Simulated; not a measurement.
AlSi2H3: results and run times by method

AlSi2H3 (SMILES [SiH][Al][SiH2+]) has 6 atoms, and is taken here with a charge of +1 and with spin multiplicity 2. A run at the r²SCAN-D4/def2-SVP level (69 basis functions) finished in 7.5 s, on 1 thread of an Arm Neoverse V1. Every run below took under ten seconds.

Neighbour distances: Al–Si 2.37 to 2.46 Å, Si–H 1.49 to 1.54 Å. Single points, run with an electronic-structure code. Settings: unrestricted. Each run used 1 thread of an Arm Neoverse V1.

Method     Basis                    Energy (hartree)  Wall time  Notes
r²SCAN-D4  def2-SVP (69 functions)  −822.46799        7.5 s      no search from other starts
HF         STO-3G (30 functions)    −811.66033        1.1 s

No ratio is drawn from the two times, since the runs differ in settings. ⟨S²⟩ of the unrestricted determinant reaches 1.07, against 0.75 for a pure spin state.

The r²SCAN-D4/def2-SVP run was launched with:
    dft run input.yaml --threads 1 --pin off --max-ram 2610MiB --events-out events.jsonl --progress --plain --runs-dir runs

Times are wall-clock times, each measured once on a shared host, where other jobs can slow it. The program was a development build of December 2026, and later builds may differ in speed. Unless noted, its times include a search for a lower state from other starts. Results belong to these settings; their convergence is not shown here.
